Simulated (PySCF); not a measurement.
# BH2SCl at 2 levels of theory: results, times and hardware

The system is BH2SCl in a periodic box. A run at the G₀W₀@PBE0 level (5 atoms, 1×1×1 k mesh) finished in 32 s in PySCF, on 2 threads of an Intel Xeon at 2.7 GHz, building on an earlier run. Every run below took under a minute.

Cell: 5 atoms, edges of 12.000, 12.000 and 11.000 Å, angles of 90°. Single points, computed with PySCF 2.14.0. Settings: Gaussian basis pob-tzvp-rev2 (all-electron); a 1×1×1 k mesh; no spin polarisation; integrals read from an earlier run. Each run used 2 threads of an Intel Xeon at 2.7 GHz.

| Method | Gap (eV) | Correlation energy (eV/atom) | Wall time | Notes |
| --- | --- | --- | --- | --- |
| RPA@PBE | – | −2.361 | 28 s | 11 frozen bands; time includes a second solve with a finite-size correction |
| G₀W₀@PBE0 | 11.32 | – | 32 s | 11 frozen bands |

No ratio is drawn from the two times, because of a start from an earlier run. The 11.32 eV of G₀W₀@PBE0 is a quasiparticle gap; its starting point has 7.55 eV.

The G₀W₀@PBE0 run was launched with `OMP_NUM_THREADS=2 python -u run.py > log`.

Each time is the wall time of a single run on a host shared with other jobs, which makes it rough. Gaps lie between the cell's highest filled and lowest empty level on the k mesh. The results hold for the settings shown, and need not be converged.
